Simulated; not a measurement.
# W4S7 at 5 levels of theory: results, times and hardware

W4S7 has 11 atoms, and is taken here as neutral and with spin multiplicity 1. A run at the MP2/def2-SVP level (254 basis functions) needed 23 s, on 4 threads of an AMD EPYC 7B13 (Zen 3), building on an earlier run. Every run below took under a minute.

Neighbour distances: W–W 2.54 to 2.99 Å, W–S 2.18 to 2.49 Å. Single points, run with an electronic-structure code. Settings: no search from other starts; core potential; started from an earlier run. Each run used 4 threads of an AMD EPYC 7B13 (Zen 3).

| Method | Basis | Energy (hartree) | Correlation energy (hartree) | HOMO–LUMO gap (eV) | Wall time | Notes |
| --- | --- | --- | --- | --- | --- | --- |
| PBE-D4 | def2-TZVP (419 functions) | −3055.54537 | – | 0.68 | 13 s |  |
| r²SCAN-D4 | def2-TZVP (419 functions) | −3056.46671 | – | 0.83 | 34 s |  |
| B3LYP-D4 | def2-TZVP (419 functions) | −3056.68359 | – | 1.83 | 32 s |  |
| PBE0-D4 | def2-TZVP (419 functions) | −3055.49420 | – | 2.12 | 41 s |  |
| MP2 | def2-SVP (254 functions) | −3050.32312 | −2.63292 | – | 23 s | 35 frozen orbitals |

No ratio to PBE-D4/def2-TZVP is drawn for the higher levels, because of different settings or a start from an earlier run.

The MP2/def2-SVP run was launched with `dft run in.yaml --threads 4 --pin off --events-out ev --progress --plain --max-ram 6963MiB`.

Each time is the wall time of a single run on a shared host, where other jobs can slow it. The program was a development build of December 2026, and later builds may differ in speed. The results hold for the settings shown, and need not be converged.
